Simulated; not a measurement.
# What r²SCAN and CCSD(T) cost for C3H6B2O3

C3H6B2O3 (SMILES BC1OC(=O)OC1B) has 14 atoms, and is taken here as neutral and with spin multiplicity 1. A run at the CCSD(T)/def2-SVP level (142 basis functions) finished in 85 s, on 2 threads of an Intel Xeon at 2.5 GHz (Skylake/Cascade Lake). Every run below took under five minutes.

Neighbour distances include: C–O 1.19 to 1.42 Å, C–C 1.61 Å, B–C 1.55 Å, C–H 1.11 Å. Single points, computed with an electronic-structure code. Each one ran with 2 threads of an Intel Xeon at 2.5 GHz (Skylake/Cascade Lake).

| Method | Basis | Energy (hartree) | Correlation energy (hartree) | Wall time | Notes |
| --- | --- | --- | --- | --- | --- |
| MP2 | def2-TZVPP (332 functions) | −392.53185 | −1.36233 | 30 s | 8 frozen orbitals |
| CCSD(T) | def2-SVP (142 functions) | −391.89295 | −1.18282 | 85 s | 8 frozen orbitals |

No cost ratio is given, since the runs differ in settings.

Another geometry was used too. Neighbour distances include: C–O 1.19 to 1.43 Å, C–C 1.59 Å, B–C 1.58 Å, C–H 1.10 Å. Single point, run with an electronic-structure code. Settings: def2-SVP (142 functions); no search from other starts. r²SCAN-D4 took 5.4 s on 2 threads of an Intel Xeon at 2.5 GHz (Skylake/Cascade Lake). Result: energy −392.72931 hartree, HOMO–LUMO gap 3.21 eV.

The CCSD(T)/def2-SVP run was launched with `dft run input.yaml --threads 2 --pin off --max-ram 5220MiB --events-out events.jsonl --progress --plain --runs-dir runs`.

Each time is the wall time of a single run on a shared host, where other jobs can slow it. The program was a development build of December 2026, and later builds may differ in speed. Unless noted, its times include a search for a lower state from other starts. Results belong to these settings; their convergence is not shown here.
